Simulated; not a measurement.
# What PBE and PBE0 cost for Li3H3

Li3H3 has 6 atoms, and is taken here as neutral and with spin multiplicity 3, which need not be its ground state. A run at the PBE0-D4/def2-TZVP level (60 basis functions) took 0.80 s, on 4 threads of an Arm Neoverse V1. Every run below took under ten seconds.

Neighbour distances: Li–H 1.61 to 1.67 Å, H–H 0.75 Å. No bond of normal length joins Li2H, Li and H2, which come within 2.08 Å. Single points, run with an electronic-structure code. Settings: def2-TZVP (60 functions); unrestricted; no search from other starts. Hardware for each run: 4 threads of an Arm Neoverse V1.

| Method | Energy (hartree) | Wall time | Notes |
| --- | --- | --- | --- |
| PBE-D4 | −24.18869 | 0.55 s | started from an earlier run |
| r²SCAN-D4 | −24.24529 | 1.4 s | started from an earlier run |
| PBE0-D4 | −24.20059 | 0.80 s |  |

No ratio to PBE-D4 is drawn for r²SCAN-D4 or PBE0-D4, because of different settings or a start from an earlier run.

The PBE0-D4 run was launched with `dft run in.yaml --threads 4 --pin off --events-out ev --progress --plain --max-ram 3916MiB`.

Times are wall-clock times, each measured once on a host shared with other jobs, which makes it rough. The program was a development build of December 2026, and later builds may differ in speed. Results belong to these settings; their convergence is not shown here.
